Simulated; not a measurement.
# What PBE and RPA@PBE cost for Al2Te4

Al2Te4 has 6 atoms, and is taken here with a charge of −1 and with spin multiplicity 2. A run at the RPA@PBE/def2-SVPD level (188 basis functions) needed 43 s, on 4 threads of an Intel Xeon at 2.5 GHz, building on an earlier run. Every run below took under a minute.

Neighbour distances: Te–Te 2.84 Å, Al–Te 2.45 to 2.61 Å. Single points, run with an electronic-structure code. Settings: unrestricted; no search from other starts. Each run used 4 threads of an Intel Xeon at 2.5 GHz.

| Method | Basis | Energy (hartree) | Correlation energy (hartree) | Wall time | Notes |
| --- | --- | --- | --- | --- | --- |
| PBE-D4 | def2-SVP (140 functions) | −1556.81131 | – | 12 s | core potential; started from an earlier run; also forces |
| r²SCAN-D4 | def2-SVP (140 functions) | −1557.46855 | – | 26 s | core potential; started from an earlier run |
| HF | STO-3G (126 functions) | −26666.80087 | – | 27 s |  |
| HSE06-D4 | def2-SVP (140 functions) | −1556.90920 | – | 23 s | core potential; started from an earlier run |
| PBE0-D4 | def2-SVP (140 functions) | −1556.92558 | – | 21 s | core potential; started from an earlier run |
| MP2 | def2-SVPD (188 functions) | −1552.56191 | −0.59129 | 47 s | 26 frozen orbitals; core potential; started from an earlier run |
| RPA@PBE | def2-SVPD (188 functions) | −1552.85812 | −0.96830 | 43 s | 26 frozen orbitals; core potential; started from an earlier run |

No ratio to PBE-D4/def2-SVP is drawn for the higher levels, since the runs differ in settings. The highest filled level lies above zero in at least one run, where the extra charge is then held only by the finite basis.

The RPA@PBE/def2-SVPD run was launched with `dft run in.yaml --threads 4 --pin off --events-out ev --progress --plain --max-ram 4787MiB`.

Each time is the wall time of a single run on a shared host, where other jobs can slow it. The program was a development build of December 2026, and later builds may differ in speed. The results hold for the settings shown, and need not be converged.
